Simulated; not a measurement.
# How long does r²SCAN take for CdCO3?

The system is a crystal of composition CdCO3. A relaxation of cell and atoms at the r²SCAN level (5 atoms, 4×4×4 k mesh) needed 55 s, on 1 thread of an Arm Neoverse V1. Every run below took under a minute.

Starting cell: 5 atoms, space group Pm-3m, edges of 3.811 Å, angles of 90°, 11.07 Å³ per atom. Relaxations of cell and atoms, run with an electronic-structure code. Settings: a 4×4×4 k mesh. Each run used 1 thread of an Arm Neoverse V1.

| Method | Basis | Relaxed volume (Å³/atom) | Gap (eV) | Net moment (μB) | Wall time | Notes |
| --- | --- | --- | --- | --- | --- | --- |
| PBE | PAW, 420 eV | 8.91 | none | – | 8.2 s | no spin polarisation |
| r²SCAN | PAW, 500 eV | 8.56 | none | 0.21 | 55 s | spin-polarised; also populations |

No cost ratio is given, since the runs differ in settings.

The r²SCAN run was launched with `dft run input.yaml --threads 1 --pin off --max-ram 3072MiB --backend cpu --events-out ev --progress --plain --runs-dir out`.

Each time is the wall time of a single run on a shared host, where other jobs can slow it. The times of the program are those of a development build of December 2026. Some runs may not have reached the lowest state. The results hold for the settings shown, and need not be converged.
